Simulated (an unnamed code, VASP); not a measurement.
# What PBE and PBE0 cost for In15P15Te

The system is a supercell of composition In15P15Te. A run at the PBE0 level (31 atoms, 1×1×1 shifted k mesh) finished in 91 min in VASP, with 1 MPI rank on an Intel Xeon Platinum 8481C (Sapphire Rapids).

Cell: 31 atoms, edges of 10.233 Å, angles of 109.5°, 26.61 Å³ per atom. Single points with forces, computed with the unnamed code. Settings: a 1×1×1 shifted k mesh; no spin polarisation.
- LDA (plane waves to 420 eV with PAW (an earlier set)): no gap, largest force 0.232 eV/Å
- PBE (plane waves to 550 eV with PAW (an earlier set)): no gap, largest force 0.017 eV/Å
- r²SCAN (plane waves to 500 eV with PAW (an earlier set)): no gap, largest force 0.280 eV/Å

No ratio to PBE is drawn for r²SCAN (CPU) or r²SCAN (GPU), since the runs differ in hardware or settings.

Cell: 31 atoms, edges of 10.233 Å, angles of 109.5°, 26.61 Å³ per atom. Its atoms' positions may differ from those above. Single points with forces and stress, run with VASP 6.6.1. Settings: plane waves to 400 eV with PAW (In_d, P, Te); a 1×1×1 shifted k mesh; no spin polarisation; symmetry off.
- PBE (also fields on a grid): 5.4 min with 1 MPI rank on an AMD EPYC (Zen 5); no gap, pressure 2.7 GPa, largest force 2.895 eV/Å
- PBE0 (PRECFOCK = Fast): 91 min with 1 MPI rank on an Intel Xeon Platinum 8481C (Sapphire Rapids); gap 1.08 eV, pressure 0.4 GPa, largest force 2.749 eV/Å

No cost ratio is given, since the runs differ in hardware and settings. PBE0 gives a gap of 1.08 eV where PBE gives none. The forces show that the atoms are well away from equilibrium. The time of PBE0 includes a first step with PBE, which took 7.7 min.

Each step of the PBE0 run was launched with `mpirun -np 1 vasp_std > vasp.out`.

Each time is the wall time of a single run on a host shared with other jobs, which makes it rough. Gaps lie between the cell's highest filled and lowest empty level on the k mesh. The 1×1×1 mesh is coarse, and a denser one would cost more. The results hold for the settings shown, and need not be converged.
